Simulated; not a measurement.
# The cost of calculations on C2OSi

C2OSi (SMILES O=C=C=[Si]) has 4 atoms, and is taken here as neutral and with spin multiplicity 3, which need not be its ground state. A run at the PBE0/def2-TZVPD level (157 basis functions) finished in 2.8 min, on 1 thread of an AMD EPYC (Zen 3).

Neighbour distances: Si–C 1.80 Å, C–O 1.18 Å, C–C 1.27 Å. Single points, run with an electronic-structure code. Settings: unrestricted. Each one ran with 1 thread of an AMD EPYC (Zen 3).
- r²SCAN-D4 (def2-SVP, 60 functions; no search from other starts): 9.9 s; energy −440.44259 hartree
- HF (STO-3G, 24 functions): 9.1 s; energy −434.05868 hartree

No cost ratio is given, since the runs differ in settings. ⟨S²⟩ of the unrestricted determinant reaches 2.21, against 2.00 for a pure spin state. A busy host probably lengthened the run of HF/STO-3G.

Another geometry was used too. Neighbour distances: Si–C 1.68 Å, C–O 1.16 Å, C–C 1.30 Å. Single point, computed with an electronic-structure code. Settings: def2-TZVPD (157 functions); unrestricted. PBE0 took 2.8 min on 1 thread of an AMD EPYC (Zen 3). Result: energy −440.52868 hartree.

The PBE0/def2-TZVPD run was launched with `dft run input.yaml --threads 1 --pin off --max-ram 2610MiB --events-out events.jsonl --progress --plain --runs-dir runs`.

Each time is the wall time of a single run on a shared host, where other jobs can slow it. The program was a development build of December 2026, and later builds may differ in speed. Unless noted, its times include a search for a lower state from other starts. Results belong to these settings; their convergence is not shown here.
